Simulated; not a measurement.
Timings for Si4Cl: PBE and r²SCAN

The system is a crystal of composition Si4Cl. A run at the r²SCAN level (10 atoms, 12×12×2 k mesh) finished in 19 s, on 1 thread of an Intel Xeon 6975P-C (Granite Rapids).

Cell: 10 atoms, space group P-3m1, edges of 3.882, 3.882 and 17.922 Å, angles of 90°, 90° and 120°, 23.39 Å³ per atom. Single points with forces and stress, computed with an electronic-structure code. Settings: no spin polarisation. Hardware for each run: 1 thread of an Intel Xeon 6975P-C (Granite Rapids).

Method  Basis        k mesh   Gap (eV)  Pressure (GPa)  Largest force (eV/Å)  Wall time
PBE     PAW, 420 eV  6×6×1    0.88      0.0             0.015                 2.2 s
r²SCAN  PAW, 500 eV  12×12×2  1.08      −1.3            0.216                 19 s

No ratio is drawn from the two times, since the runs differ in settings.

The r²SCAN run was launched with:
    dft run input.yaml --threads 1 --pin off --max-ram 2560MiB --backend cpu --events-out ev --progress --plain --runs-dir out

Each time is the wall time of a single run on a shared host, where other jobs can slow it. The times of the program are those of a development build of December 2026. Gaps are read on the k mesh, which can miss the band edges. Results belong to these settings; their convergence is not shown here.
